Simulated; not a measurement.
What PBE0 and B3LYP cost for Si3NH10F

Si3NH10F has 15 atoms, and is taken here as neutral and with spin multiplicity 1. A geometry optimisation at the B3LYP-D4/def2-SVP level (132 basis functions) needed 37 s, on 4 threads of an Arm Neoverse N1. Every run below took under a minute.

Neighbour distances at the start include: Si–Si 2.35 Å, Si–F 1.62 Å, Si–N 1.72 Å, Si–H 1.47 to 1.50 Å. No bond of normal length joins Si2NH6F and SiH4, which come within 2.14 Å. Geometry optimisation, run with an electronic-structure code. Settings: def2-SVP (132 functions). B3LYP-D4 took 37 s on 4 threads of an Arm Neoverse N1. Result: energy −1028.83465 hartree, dipole 1.83 D.

Neighbour distances at the start include: Si–Si 2.35 Å, Si–F 1.62 Å, Si–N 1.72 Å, Si–H 1.47 to 1.49 Å. No bond of normal length joins Si2NH6F and SiH4, which come within 2.13 Å. Geometry optimisation, computed with an electronic-structure code. Settings: def2-SVP (132 functions). PBE0-D4 took 43 s on 4 threads of an Arm Neoverse V2. Result: energy −1028.21963 hartree, dipole 2.03 D.

The B3LYP-D4 run was launched with:
    dft run input.yaml --threads 4 --pin off --max-ram 5120MiB --backend cpu --events-out ev --progress --plain --runs-dir out

Each time is the wall time of a single run on a host shared with other jobs, which makes it rough. The program was a development build of December 2026, and later builds may differ in speed. Unless noted, its times include a search for a lower state from other starts. Results belong to these settings; their convergence is not shown here.
